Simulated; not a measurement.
# How long does r²SCAN take for CHGeLiZn?

CHGeLiZn (SMILES [Li][Zn][CH]=[Ge]) has 5 atoms, and is taken here as neutral and with spin multiplicity 1. A run at the r²SCAN-D4/def2-SVP level (91 basis functions) needed 6.6 s, on 1 thread of an Intel Xeon at 2.5 GHz (Skylake/Cascade Lake). Every run below took under a minute.

Neighbour distances: Ge–C 1.75 Å, Zn–C 2.12 Å, Li–Zn 2.41 Å, C–H 1.09 Å. Single points, computed with an electronic-structure code. Each run used 1 thread of an Intel Xeon at 2.5 GHz (Skylake/Cascade Lake).

| Method | Basis | Energy (hartree) | Wall time | Notes |
| --- | --- | --- | --- | --- |
| r²SCAN-D4 | def2-SVP (91 functions) | −3901.95490 | 6.6 s | no search from other starts |
| HF | STO-3G (47 functions) | −3854.23850 | 17 s |  |

No cost ratio is given, since the runs differ in settings. A busy host probably lengthened the run of HF/STO-3G.

The r²SCAN-D4/def2-SVP run was launched with `dft run input.yaml --threads 1 --pin off --max-ram 2610MiB --events-out events.jsonl --progress --plain --runs-dir runs`.

Each time is the wall time of a single run on a host shared with other jobs, which makes it rough. The program was a development build of December 2026, and later builds may differ in speed. Unless noted, its times include a search for a lower state from other starts. Results belong to these settings; their convergence is not shown here.
